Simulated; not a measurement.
Zn32S32F at 2 levels of theory: results, times and hardware

The system is a supercell of composition Zn32S32F with a charge of +1 per cell. A relaxation of the atoms at the HSE06 level (65 atoms, 1×1×1 shifted k mesh) needed 37 s, on one NVIDIA GB200 GPU and 8 threads of an Arm Neoverse V2.

Starting cell: 65 atoms, edges of 10.713 Å, angles of 90°, 18.91 Å³ per atom. Relaxation of the atoms, run with an electronic-structure code. Further output: populations and analysis of states. Settings: plane waves to 420 eV with PAW; a 1×1×1 shifted k mesh; no spin polarisation; symmetry off. HSE06 took 37 s on one NVIDIA GB200 GPU and 8 threads of an Arm Neoverse V2. Result: gap 3.17 eV.

Starting cell: 65 atoms, edges of 10.713 Å, angles of 90°, 18.91 Å³ per atom. Its atoms' positions may differ from those above. Relaxation of the atoms, run with an electronic-structure code. Further output: populations. Settings: plane waves to 420 eV with PAW; a 1×1×1 shifted k mesh; no spin polarisation; symmetry off. PBEsol took 12 s on one NVIDIA GB200 GPU and 8 threads of an Arm Neoverse V2. Result: gap 1.65 eV.

The HSE06 run was launched with:
    dft run in.yaml --threads 8 --pin off --max-ram 118750MiB --runs-dir r --events-out ev --progress --plain --backend cuda --devices 0, --max-vram 170GiB

Each time is the wall time of a single run on a host shared with other jobs, which makes it rough. Other jobs may have used the GPU too. The program was a development build of December 2026, and later builds may differ in speed. Gaps lie between the cell's highest filled and lowest empty level on the k mesh. The results hold for the settings shown, and need not be converged.
